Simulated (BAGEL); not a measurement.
# The cost of calculations on B2P2H6

B2P2H6 (SMILES PBBP) has 10 atoms, and is taken here as neutral and with spin multiplicity 1. A run at the B3LYP/cc-pVDZ level (94 basis functions) finished in 11 s in BAGEL, on 1 thread of an Arm Neoverse V2. Every run below took under a minute.

Neighbour distances: B–P 1.89 Å, B–B 1.62 Å, P–H 1.38 to 1.39 Å, B–H 1.18 Å. Single points, run with BAGEL 1.2.2. Settings: cc-pVDZ (94 functions); density fitting with qzvpp-jkfit. Each run used 1 thread of an Arm Neoverse V2.

| Method | Energy (hartree) | HOMO–LUMO gap (eV) | Dipole (D) | Wall time |
| --- | --- | --- | --- | --- |
| HF | −734.30001 | 11.70 | 1.08 | 2.0 s |
| B3LYP | −736.01251 | 5.34 | 0.86 | 11 s |
| PBE0 | −735.63080 | 5.71 | 0.97 | 11 s |

No ratio to HF is drawn for B3LYP or PBE0, because of a very short run.

The B3LYP run was launched with `BAGEL_NUM_THREADS=1 BAGEL dft.json > dft.out`.

Each time is the wall time of a single run on a shared host, where other jobs can slow it. Results belong to these settings; their convergence is not shown here.
